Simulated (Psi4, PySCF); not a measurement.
What MP2 cost for BH5Se

BH5Se (SMILES [BH3-][SeH2+]) has 7 atoms, and is taken here as neutral and with spin multiplicity 1. A run at the MP2/def2-SVP level (71 basis functions) took 12 s in PySCF, on 1 thread of an Intel Xeon at 2.7 GHz.

Neighbour distances: B–Se 2.12 Å, Se–H 1.47 Å, B–H 1.20 to 1.21 Å. Single points with forces, run with PySCF 2.14.0. Each run used 1 thread of an Intel Xeon at 2.7 GHz.

Method  Basis                      Energy (hartree)  Correlation energy (hartree)  HOMO–LUMO gap (eV)  Dipole (D)  Wall time  Notes
TPSS    def2-TZVP (109 functions)  −2429.33391       –                             5.80                3.61        51 s
HF      def2-SVP (71 functions)    −2427.07661       –                             14.27               3.96        6.3 s
B3LYP   6-31G* (60 functions)      −2429.11984       –                             7.28                3.76        17 s       Cartesian functions
PBE0    def2-SVP (71 functions)    −2428.73180       –                             7.74                3.96        20 s
MP2     def2-SVP (71 functions)    −2427.43774       −0.36112                      –                   –           12 s       10 frozen orbitals

With matching settings and hardware, MP2/def2-SVP took about 0.61 times as long as PBE0/def2-SVP. A ratio under one can come from fewer iterations or a quieter host.

The geometry is the same as above. Single points, run with Psi4 1.11. Settings: aug-cc-pVDZ (104 functions).

Method   Energy (hartree)  HOMO–LUMO gap (eV)  Dipole (D)
revPBE   −2429.14138       5.44                3.62
TPSS     −2429.30017       5.76                3.57
ωB97X-V  −2429.11692       11.26               3.74

No ratio to revPBE is drawn for TPSS or ωB97X-V, since the runs differ in hardware or settings.

The MP2/def2-SVP run was launched with:
    OMP_NUM_THREADS=1 python run.py

Each time is the wall time of a single run on a host shared with other jobs, which makes it rough. Results belong to these settings; their convergence is not shown here.
